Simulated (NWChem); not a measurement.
# The cost of calculations on CH3BNO2

CH3BNO2 (SMILES [N]=CB(O)O) has 8 atoms, and is taken here as neutral and with spin multiplicity 2. A run at the B3LYP/6-31G* level (81 basis functions) needed 64 s in NWChem, on 1 thread of an Intel Xeon Platinum 8488C (Sapphire Rapids).

Neighbour distances include: C–N 1.22 Å, B–O 1.34 Å, B–C 1.62 Å, O–H 0.96 Å. Single points with forces, run with NWChem 7.3.0. Settings: unrestricted.
- SVWN5 (6-311+G**, 128 functions): 43 s on 1 thread of an AMD EPYC 9R14 (Zen 4); energy −267.94382 hartree, dipole 2.32 D
- HF (3-21G, 51 functions): 4.5 s on 1 thread of an Intel Xeon Platinum 8488C (Sapphire Rapids); energy −267.06483 hartree, dipole 1.66 D
- B3LYP (6-31G*, 81 functions; Cartesian functions): 64 s on 1 thread of an Intel Xeon Platinum 8488C (Sapphire Rapids); energy −269.99893 hartree, dipole 2.14 D

No ratio to SVWN5/6-311+G** is drawn for B3LYP/6-31G*, since the runs differ in hardware and settings. ⟨S²⟩ of the unrestricted determinant reaches 0.93, against 0.75 for a pure spin state.

The B3LYP/6-31G* run was launched with `nwchem work.nw > work.out`.

Each time is the wall time of a single run on a shared host, where other jobs can slow it. The results hold for the settings shown, and need not be converged.
